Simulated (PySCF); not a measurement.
# How long does CAM-B3LYP take for C8H10O?

C8H10O (SMILES C#CC1CC=COC1C) has 19 atoms, and is taken here as neutral and with spin multiplicity 1. An NMR calculation at the CAM-B3LYP/pcSseg-1 level (203 basis functions) took 85 s in PySCF, on 1 thread of an Arm Neoverse N1.

Neighbour distances: C–O 1.36 to 1.42 Å, C–C 1.20 to 1.54 Å, C–H 1.05 to 1.10 Å. NMR calculations, run with PySCF 2.14.0 (with in-house routines). Settings: pcSseg-1 (203 functions); density fitting; continuum solvent, benzene. Each one ran with 1 thread of an Arm Neoverse N1.
- PBE: 54 s; mean C shielding 109.9 ppm, mean H shielding 28.68 ppm, HOMO–LUMO gap 4.98 eV
- CAM-B3LYP: 85 s; mean C shielding 111.1 ppm, mean H shielding 28.89 ppm, HOMO–LUMO gap 9.49 eV

With matching settings and hardware, CAM-B3LYP took about 1.6 times as long as PBE.

Each time is the wall time of a single run on a shared host, where other jobs can slow it. Results belong to these settings; their convergence is not shown here.
